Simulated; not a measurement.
# CoSi6: results and run times by method

CoSi6 has 7 atoms, and is taken here as neutral and with spin multiplicity 6, which need not be its ground state. A run at the CCSD(T)/def2-SVP level (139 basis functions) needed 2.1 min, on 4 threads of an Arm Neoverse V1, building on an earlier run.

Neighbour distances: Co–Si 2.33 to 2.49 Å, Si–Si 2.36 to 2.77 Å. Single points, computed with an electronic-structure code. Settings: unrestricted; no search from other starts. Hardware for each run: 4 threads of an Arm Neoverse V1.

| Method | Basis | Energy (hartree) | Correlation energy (hartree) | Wall time | Notes |
| --- | --- | --- | --- | --- | --- |
| PBE-D4 | def2-TZVP (267 functions) | −3118.70435 | – | 13 s | started from an earlier run |
| revPBE-D4 | def2-TZVP (267 functions) | −3119.37665 | – | 15 s | started from an earlier run |
| r²SCAN-D4 | def2-TZVP (267 functions) | −3119.59895 | – | 87 s | started from an earlier run |
| HF | STO-3G (72 functions) | −3079.96051 | – | 5.0 s |  |
| PBE0-D4 | def2-TZVP (267 functions) | −3118.80713 | – | 2.4 min | started from an earlier run |
| MP2 | def2-TZVP (267 functions) | −3116.11146 | −1.29409 | 50 s | 35 frozen orbitals; started from an earlier run |
| CCSD(T) | def2-SVP (139 functions) | −3115.05543 | −1.03102 | 2.1 min | 35 frozen orbitals; started from an earlier run |

No ratio to PBE-D4/def2-TZVP is drawn for the higher levels, because of different settings or a start from an earlier run. ⟨S²⟩ of the unrestricted determinant reaches 8.98, against 8.75 for a pure spin state. The T1 diagnostic reaches 0.063, so coupled cluster is less dependable here than usual.

The CCSD(T)/def2-SVP run was launched with `dft run in.yaml --threads 4 --pin off --events-out ev --progress --plain --max-ram 4787MiB`.

Times are wall-clock times, each measured once on a shared host, where other jobs can slow it. The program was a development build of December 2026, and later builds may differ in speed. The results hold for the settings shown, and need not be converged.
